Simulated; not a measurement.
# SiN2HF3 at 4 levels of theory: results, times and hardware

SiN2HF3 (SMILES N=N[Si](F)(F)F) has 7 atoms, and is taken here as neutral and with spin multiplicity 1. A run at the MP2/def2-TZVPP level (211 basis functions) finished in 6.0 s, on 1 thread of an Intel Xeon 6975P-C (Granite Rapids). Every run below took under ten seconds.

Neighbour distances: Si–F 1.59 Å, Si–N 1.77 Å, N–N 1.24 Å, N–H 1.04 Å. Single points, computed with an electronic-structure code. Hardware for each run: 1 thread of an Intel Xeon 6975P-C (Granite Rapids).

| Method | Basis | Energy (hartree) | Correlation energy (hartree) | HOMO–LUMO gap (eV) | Dipole (D) | Wall time | Notes |
| --- | --- | --- | --- | --- | --- | --- | --- |
| PBE0 | def2-TZVPD (246 functions) | −698.95079 | – | 4.58 | 1.85 | 9.0 s | also forces |
| MP2 | def2-TZVPP (211 functions) | −698.34190 | −1.24650 | – | – | 6.0 s | 10 frozen orbitals |
| CCSD(T) | def2-SVP (93 functions) | −697.45135 | −1.00021 | – | – | 8.1 s | 10 frozen orbitals |

No ratio to PBE0/def2-TZVPD is drawn for MP2/def2-TZVPP or CCSD(T)/def2-SVP, since the runs differ in settings.

Another geometry was used too. Neighbour distances: Si–F 1.58 Å, Si–N 1.72 Å, N–N 1.23 Å, N–H 1.04 Å. Single point, computed with an electronic-structure code. Settings: def2-SVP (93 functions); no search from other starts. r²SCAN-D4 took 2.0 s on 1 thread of an Intel Xeon 6975P-C (Granite Rapids). Result: energy −698.63269 hartree, HOMO–LUMO gap 1.71 eV.

The MP2/def2-TZVPP run was launched with `dft run input.yaml --threads 1 --pin off --max-ram 2610MiB --events-out events.jsonl --progress --plain --runs-dir runs`.

Each time is the wall time of a single run on a shared host, where other jobs can slow it. The program was a development build of December 2026, and later builds may differ in speed. Unless noted, its times include a search for a lower state from other starts. The results hold for the settings shown, and need not be converged.
